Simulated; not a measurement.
# Timings for CHBOZn: PBE, CCSD(T) and more

CHBOZn has 5 atoms, and is taken here as neutral and with spin multiplicity 1. A run at the CCSD(T)/def2-TZVPP level (171 basis functions) finished in 66 s, on 2 threads of an Arm Neoverse V1. Every run below took under five minutes.

Neighbour distances include: Zn–B 2.16 Å, C–O 1.28 Å, B–O 1.59 Å, B–C 1.49 Å. Single points, run with an electronic-structure code. Settings: def2-TZVPP (171 functions). Each run used 2 threads of an Arm Neoverse V1.
- PBE-D4: 3.4 s; energy −1917.66828 hartree
- r²SCAN-D4: 6.5 s; energy −1917.99441 hartree
- B3LYP-D4: 4.5 s; energy −1918.14759 hartree
- PBE0-D4: 3.7 s; energy −1917.67291 hartree, HOMO–LUMO gap 2.14 eV
- ωB97M-V: 13 s; energy −1917.93520 hartree
- CCSD(T) (12 frozen orbitals): 66 s; energy −1916.67488 hartree, correlation energy −0.99423 hartree

With matching settings and hardware, r²SCAN-D4 took about 1.9 times as long as PBE-D4, ωB97M-V about 3.8 times and CCSD(T) about 20 times.

The CCSD(T) run was launched with `dft run in.yaml --threads 2 --pin off --events-out ev --progress --plain --max-ram 4352MiB`.

Times are wall-clock times, each measured once on a shared host, where other jobs can slow it. The program was a development build of December 2026, and later builds may differ in speed. Unless noted, its times include a search for a lower state from other starts. The results hold for the settings shown, and need not be converged.
